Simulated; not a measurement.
# FeS at 2 levels of theory: results, times and hardware

The system is a crystal of composition FeS. A relaxation of cell and atoms at the r²SCAN level (4 atoms, 14×14×10 k mesh) needed 4.0 min, on 1 thread of an Arm Neoverse V2. Every run below took under five minutes.

Starting cell: 4 atoms, space group P4/nmm, edges of 3.592, 3.592 and 5.268 Å, angles of 90°, 17.00 Å³ per atom. Relaxations of cell and atoms, run with an electronic-structure code. Settings: a 14×14×10 k mesh; no spin polarisation. Each one ran with 1 thread of an Arm Neoverse V2.

| Method | Basis | Relaxed volume (Å³/atom) | Gap (eV) | Wall time |
| --- | --- | --- | --- | --- |
| PBE | PAW, 420 eV | 19.07 | none | 4.2 min |
| r²SCAN | PAW, 500 eV | 16.65 | none | 4.0 min |

No cost ratio is given, since the runs differ in settings.

The r²SCAN run was launched with `dft run input.yaml --threads 1 --pin off --max-ram 2560MiB --backend cpu --events-out ev --progress --plain --runs-dir out`.

Times are wall-clock times, each measured once on a shared host, where other jobs can slow it. The program was a development build of December 2026, and later builds may differ in speed. Results belong to these settings; their convergence is not shown here.
